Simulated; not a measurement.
# The cost of calculations on MnGe63

The system is a supercell of composition MnGe63. A run at the HSE06 level (64 atoms, 1×1×1 shifted k mesh) took 89 s, on one NVIDIA H100 GPU and 11 threads of an AMD EPYC 7R13 (Zen 3). Every run below took under five minutes.

Cell: 64 atoms, edges of 11.351 Å, angles of 90°, 22.85 Å³ per atom. Single points with forces, populations and analysis of states, run with an electronic-structure code. Settings: a 1×1×1 shifted k mesh; spin-polarised; symmetry off. Each run used one NVIDIA H100 GPU and 11 threads of an AMD EPYC 7R13 (Zen 3).

| Method | Basis | Gap (eV) | Largest force (eV/Å) | Net moment (μB) | Wall time |
| --- | --- | --- | --- | --- | --- |
| r²SCAN | PAW, 500 eV | 0.63 | 0.465 | 3.00 | 12 s |
| HSE06 | PAW, 420 eV | – | 0.847 | – | 89 s |

No cost ratio is given, since the runs differ in settings. At one k point in this cell, the results of HSE06 may be off.

The HSE06 run was launched with `dft run in.yaml --threads 11 --pin off --max-ram 102600MiB --runs-dir r --events-out ev --progress --plain --backend cuda --devices 0, --max-vram 75GiB`.

Each time is the wall time of a single run on a shared host, where other jobs can slow it. Other jobs may have used the GPU too. The program was a development build of December 2026, and later builds may differ in speed. With spin, its times can include a search for a lower state. Gaps lie between the cell's highest filled and lowest empty level on the k mesh. The results hold for the settings shown, and need not be converged.
